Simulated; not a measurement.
# Timings for C4H9FGeSi: HF and r²SCAN

C4H9FGeSi (SMILES CC[SiH2]C#[C][GeH2][F]) has 16 atoms, and is taken here as neutral and with spin multiplicity 1. A run at the r²SCAN-D4/def2-SVP level (165 basis functions) finished in 2.2 s, on 4 threads of an Arm Neoverse V2.

Neighbour distances include: Ge–F 1.75 Å, Ge–C 1.90 Å, Si–C 1.86 to 1.90 Å, C–C 1.21 to 1.53 Å. Single points, computed with an electronic-structure code. Each one ran with 4 threads of an Arm Neoverse V2.
- r²SCAN-D4 (def2-SVP, 165 functions; no search from other starts): 2.2 s; energy −2623.44167 hartree
- HF (STO-3G, 61 functions): 0.24 s; energy −2590.25853 hartree

No ratio is drawn from the two times, since the runs differ in settings.

The r²SCAN-D4/def2-SVP run was launched with `dft run input.yaml --threads 4 --pin off --max-ram 7830MiB --events-out events.jsonl --progress --plain --runs-dir runs`.

Each time is the wall time of a single run on a host shared with other jobs, which makes it rough. The program was a development build of December 2026, and later builds may differ in speed. Unless noted, its times include a search for a lower state from other starts. The results hold for the settings shown, and need not be converged.
